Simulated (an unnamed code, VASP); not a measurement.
# MgPb2P2 at 2 levels of theory: results, times and hardware

The system is a crystal of composition MgPb2P2. A relaxation of cell and atoms at the r²SCAN+rVV10 level (5 atoms, 6×6×6 k mesh) took 58 min in VASP, with 1 MPI rank on an AMD EPYC (Zen 5).

Starting cell: 5 atoms, space group I4/mmm, edges of 5.463 Å, angles of 116.6°, 116.6° and 96.1°, 24.11 Å³ per atom. Relaxation of cell and atoms, computed with VASP 6.6.1. Settings: plane waves to 660 eV with PAW (Mg, P, Pb_d); a 6×6×6 k mesh; no spin polarisation. r²SCAN+rVV10 took 58 min with 1 MPI rank on an AMD EPYC (Zen 5). Result: relaxed volume 24.58 Å³/atom, no gap.

The time of r²SCAN+rVV10 includes a first relaxation with PBE, which took 8.6 min.

Starting cell: 10 atoms, space group P1, edges of 5.339, 10.960 and 5.465 Å, angles of 117.9°, 115.4° and 95.8°, 23.64 Å³ per atom. Relaxation of cell and atoms, computed with the unnamed code. Settings: plane waves to 420 eV with PAW; a 4×4×4 k mesh; no spin polarisation; PBEsol. Result: relaxed volume 24.23 Å³/atom, no gap.

Each step of the r²SCAN+rVV10 run was launched with `mpirun -np 1 vasp_std > vasp.out`.

Each time is the wall time of a single run on a shared host, where other jobs can slow it. The unnamed code was a development build of December 2026. The results hold for the settings shown, and need not be converged.
